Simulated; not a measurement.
# Timings for CH3GeSe: r²SCAN, CCSD(T) and more

CH3GeSe (SMILES [CH2]1[Ge+]=[SeH]1) has 6 atoms, and is taken here with a charge of +1 and with spin multiplicity 1. A run at the CCSD(T)/def2-TZVP level (145 basis functions) needed 26 s, on 2 threads of an Arm Neoverse V2. Every run below took under a minute.

Neighbour distances include: Ge–Se 2.50 Å, C–Se 2.00 Å, Ge–C 2.00 Å, Se–H 1.46 Å. Single points, computed with an electronic-structure code. Each one ran with 2 threads of an Arm Neoverse V2.
- r²SCAN-D4 (def2-SVP, 93 functions; no search from other starts): 1.2 s; energy −4517.55125 hartree
- HF (STO-3G, 44 functions): 0.18 s; energy −4464.25065 hartree

No cost ratio is given, since the runs differ in settings.

Another geometry was used too. Neighbour distances include: Ge–Se 2.57 Å, C–Se 1.99 Å, Ge–C 1.98 Å, Se–H 1.48 Å. Single point, run with an electronic-structure code. Settings: def2-TZVP (145 functions). CCSD(T) (19 frozen orbitals) took 26 s on 2 threads of an Arm Neoverse V2. Result: energy −4515.25958 hartree, correlation energy −0.69282 hartree.

The CCSD(T)/def2-TZVP run was launched with `dft run input.yaml --threads 2 --pin off --max-ram 4350MiB --events-out events.jsonl --progress --plain --runs-dir runs`.

Times are wall-clock times, each measured once on a host shared with other jobs, which makes it rough. The times of the program are those of a development build of December 2026. Unless noted, its times include a search for a lower state from other starts. The results hold for the settings shown, and need not be converged.
